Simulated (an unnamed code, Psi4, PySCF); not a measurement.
# ZnClF at 12 levels of theory: results, times and hardware

ZnClF (SMILES [F][Zn][Cl]) has 3 atoms, and is taken here as neutral and with spin multiplicity 1. A run at the CCSD(T)/def2-QZVPP level (227 basis functions) took 26 s in the unnamed code, on 4 threads of an Arm Neoverse V1.

Neighbour distances: Zn–Cl 2.07 Å, Zn–F 1.74 Å. The geometry need not be a minimum. Single points, computed with the unnamed code.

| Method | Basis | Energy (hartree) | Correlation energy (hartree) | HOMO–LUMO gap (eV) | Wall time | Hardware | Notes |
| --- | --- | --- | --- | --- | --- | --- | --- |
| LDA | def2-TZVPP (137 functions) | −2334.57196 | – | – | 0.30 s | 8 threads, Intel Xeon Platinum 8488C (Sapphire Rapids) |  |
| PBE-D4 | def2-TZVPP (137 functions) | −2339.03641 | – | – | 0.35 s | 8 threads, Intel Xeon Platinum 8488C (Sapphire Rapids) |  |
| B97M-V | def2-TZVPP (137 functions) | −2339.07054 | – | – | 0.80 s | 8 threads, Intel Xeon Platinum 8488C (Sapphire Rapids) |  |
| r²SCAN-D4 | def2-TZVPP (137 functions) | −2339.49985 | – | – | 0.70 s | 8 threads, Intel Xeon Platinum 8488C (Sapphire Rapids) |  |
| B3LYP-D4 | def2-TZVPP (137 functions) | −2339.65110 | – | – | 0.50 s | 8 threads, Intel Xeon Platinum 8488C (Sapphire Rapids) |  |
| PBE0-D4 | def2-TZVPP (137 functions) | −2339.08927 | – | 7.64 | 0.50 s | 8 threads, Intel Xeon Platinum 8488C (Sapphire Rapids) |  |
| ωB97M-V | def2-TZVPP (137 functions) | −2339.44274 | – | – | 1.0 s | 8 threads, Intel Xeon Platinum 8488C (Sapphire Rapids) |  |
| PBE-QIDH | def2-TZVPP (137 functions) | −2338.74896 | – | – | 0.75 s | 8 threads, Intel Xeon Platinum 8488C (Sapphire Rapids) | 15 frozen orbitals |
| MP2 | def2-QZVPP (227 functions) | −2337.97209 | −1.01854 | – | 1.5 s | 8 threads, Intel Xeon Platinum 8488C (Sapphire Rapids) | 15 frozen orbitals |
| RPA@PBE | def2-TZVPP (137 functions) | −2338.12241 | −1.29745 | – | 0.70 s | 8 threads, Intel Xeon Platinum 8488C (Sapphire Rapids) | 15 frozen orbitals |
| CCSD(T) | def2-TZVPP (137 functions) | −2337.82464 | −0.93335 | – | 2.0 s | 8 threads, Intel Xeon Platinum 8488C (Sapphire Rapids) | 15 frozen orbitals |
| CCSD(T) | def2-QZVPP (227 functions) | −2337.96916 | −1.01560 | – | 26 s | 4 threads, Arm Neoverse V1 | 15 frozen orbitals |

At the same numerical settings on the same kind of machine, CCSD(T)/def2-TZVPP took about 2.0 times as long as ωB97M-V/def2-TZVPP. No ratio to ωB97M-V/def2-TZVPP is drawn for the other higher levels, because of different hardware or settings or a very short run. MP2/def2-QZVPP gives 100 % of the correlation energy of CCSD(T)/def2-QZVPP.

Neighbour distances: Zn–Cl 2.07 Å, Zn–F 1.74 Å. Single points, run with PySCF 2.14.0. Settings: def2-TZVPP (137 functions); density fitting. Hardware for each run: 1 thread of an Intel Xeon Platinum 8259CL (Cascade Lake).

| Method | Energy (hartree) | Correlation energy (hartree) | HOMO–LUMO gap (eV) | Dipole (D) | Notes |
| --- | --- | --- | --- | --- | --- |
| PBE-D4 | −2339.03648 | – | 5.24 | 0.65 |  |
| r²SCAN-D4 | −2339.49995 | – | 5.90 | 0.62 |  |
| PBE0-D4 | −2339.08931 | – | 7.64 | 0.66 |  |
| B2PLYP | −2339.22374 | – | – | – | 11 frozen orbitals |
| MP2 | −2338.15621 | −1.26505 | – | – | 11 frozen orbitals |
| CCSD(T) | −2338.12111 | −1.22995 | – | – | 11 frozen orbitals |

MP2 gives 103 % of the correlation energy of CCSD(T).

Neighbour distances: Zn–Cl 2.07 Å, Zn–F 1.74 Å. Single points, run with Psi4 1.11. Settings: density fitting. Each one ran with 2 threads of an Intel Xeon 6975P-C (Granite Rapids).

| Method | Basis | Energy (hartree) | Correlation energy (hartree) | HOMO–LUMO gap (eV) | Dipole (D) | Notes |
| --- | --- | --- | --- | --- | --- | --- |
| PBE-D4 | def2-TZVPP (137 functions) | −2339.03647 | – | 5.24 | 0.65 |  |
| r²SCAN-D4 | def2-TZVPP (137 functions) | −2339.50005 | – | 5.90 | 0.62 |  |
| ωB97M-V | def2-TZVPP (137 functions) | −2339.44306 | – | 11.74 | 0.63 |  |
| MP2 | def2-QZVPP (227 functions) | −2338.30615 | −1.35275 | – | – | 11 frozen orbitals; density fitting for correlation |
| CCSD(T) | def2-TZVPP (137 functions) | −2338.12111 | −1.22996 | – | – | 11 frozen orbitals; density fitting for correlation |

No ratio to PBE-D4/def2-TZVPP is drawn for the higher levels, since the runs differ in settings.

Neighbour distances: Zn–Cl 2.07 Å, Zn–F 1.74 Å. The geometry need not be a minimum. Single points, computed with the unnamed code.

| Method | Basis | Energy (hartree) | Correlation energy (hartree) | Wall time | Hardware | Notes |
| --- | --- | --- | --- | --- | --- | --- |
| PBE-D4 | def2-TZVPP (137 functions) | −2339.03641 | – | 0.55 s | 4 threads, AMD EPYC 7R13 (Zen 3) |  |
| CCSD(T) | def2-QZVPP (227 functions) | −2337.96916 | −1.01560 | 12 s | 1 × NVIDIA H100 + 4 threads, AMD EPYC 7R13 (Zen 3) | 15 frozen orbitals |

No cost ratio is given, since the runs differ in hardware and settings.

The CCSD(T)/def2-QZVPP (CPU) run was launched with `dft run in.yaml --threads 4 --pin off --events-out ev --progress --plain --max-ram 10444MiB`.

Times are wall-clock times, each measured once on a host shared with other jobs, which makes it rough. Other jobs may have used the GPU too. The times of the unnamed code are those of a development build of December 2026. Unless noted, its times include a search for a lower state from other starts. The results hold for the settings shown, and need not be converged.
